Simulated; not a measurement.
# How long does CCSD(T) take for C5H7F3N?

C5H7F3N (SMILES FC(F)=C(F)C1CC[NH2+]1) has 16 atoms, and is taken here with a charge of +1 and with spin multiplicity 1. A run at the CCSD(T)/def2-SVP level (161 basis functions) needed 19 s, on 4 threads of an Intel Xeon 6975P-C (Granite Rapids).

Neighbour distances include: C–F 1.30 to 1.35 Å, C–N 1.53 to 1.58 Å, C–C 1.36 to 1.55 Å, N–H 1.04 Å. Single points, computed with an electronic-structure code. Each run used 4 threads of an Intel Xeon 6975P-C (Granite Rapids).

| Method | Basis | Energy (hartree) | Correlation energy (hartree) | Wall time | Notes |
| --- | --- | --- | --- | --- | --- |
| MP2 | def2-TZVPP (377 functions) | −547.84931 | −1.74825 | 7.2 s | 9 frozen orbitals |
| CCSD(T) | def2-SVP (161 functions) | −546.92699 | −1.47951 | 19 s | 9 frozen orbitals |

No cost ratio is given, since the runs differ in settings.

Another geometry was used too. Neighbour distances include: C–F 1.30 to 1.35 Å, C–N 1.50 to 1.51 Å, C–C 1.33 to 1.55 Å, N–H 1.02 to 1.03 Å. Single point, computed with an electronic-structure code. Settings: def2-SVP (161 functions); no search from other starts. r²SCAN-D4 took 1.1 s on 4 threads of an Intel Xeon 6975P-C (Granite Rapids). Result: energy −548.02244 hartree.

The CCSD(T)/def2-SVP run was launched with `dft run input.yaml --threads 4 --pin off --max-ram 7830MiB --events-out events.jsonl --progress --plain --runs-dir runs`.

Each time is the wall time of a single run on a host shared with other jobs, which makes it rough. The program was a development build of December 2026, and later builds may differ in speed. Unless noted, its times include a search for a lower state from other starts. The results hold for the settings shown, and need not be converged.
